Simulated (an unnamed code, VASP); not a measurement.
# What PBE and HSE06 cost for Li8Nb8CuO24

The system is a supercell of composition Li8Nb8CuO24. A run at the HSE06 level (41 atoms, 1×1×1 shifted k mesh) took 60 s in the unnamed code, on 8 threads of an Intel Xeon 6975P-C (Granite Rapids).

Cell: 41 atoms, edges of 5.550, 11.101 and 11.101 Å, angles of 55.7°, 10.63 Å³ per atom. Single points with forces, computed with the unnamed code. Settings: spin-polarised; total moment held. Each one ran with 8 threads of an Intel Xeon 6975P-C (Granite Rapids).

| Method | Basis | k mesh | Gap (eV) | Largest force (eV/Å) | Net moment (μB) | Wall time |
| --- | --- | --- | --- | --- | --- | --- |
| PBE | PAW (an earlier set), 420 eV | 2×2×2 shifted | 0.08 | 0.157 | 1.00 | 12 s |
| r²SCAN | PAW (an earlier set), 500 eV | 1×1×1 shifted | 0.29 | 0.253 | 1.00 | 12 s |
| HSE06 | PAW (an earlier set), 420 eV | 1×1×1 shifted | 0.75 | 0.624 | 1.00 | 60 s |

No ratio to PBE is drawn for r²SCAN or HSE06, since the runs differ in settings. At one k point in this cell, the results of HSE06 may be off.

Cell: 41 atoms, edges of 5.550, 11.101 and 11.101 Å, angles of 55.7°, 10.63 Å³ per atom. Its atoms' positions may differ from those above. Single points with forces, stress and populations, computed with VASP 6.6.1. Settings: a 1×1×1 k mesh; spin-polarised; total moment held.

| Method | Basis | Pressure (GPa) | Largest force (eV/Å) | Net moment (μB) | Hardware | Notes |
| --- | --- | --- | --- | --- | --- | --- |
| PBE | PAW (Cu, Li_sv, Nb_sv, O), 650 eV | 1.9 | 0.059 | 1.00 | 1 MPI rank, Intel Xeon |  |
| r²SCANh | PAW (Cu, Li_sv, Nb_sv, O), 720 eV | −4.3 | 0.453 | 1.00 | 1 × NVIDIA H100 + 4 MPI ranks, AMD EPYC 7R13 (Zen 3) | PRECFOCK = Fast |

The HSE06 run was launched with `dft run input.yaml --threads 8 --pin off --max-ram 19783MiB --backend cpu --events-out ev --progress --plain --runs-dir out`.

Times are wall-clock times, each measured once on a shared host, where other jobs can slow it. The unnamed code was a development build of December 2026, and later builds may differ in speed. With spin, its times can include a search for a lower state. Gaps lie between the cell's highest filled and lowest empty level on the k mesh. The 1×1×1 and 2×2×2 meshes are coarse, and a denser one would cost more. Results belong to these settings; their convergence is not shown here.
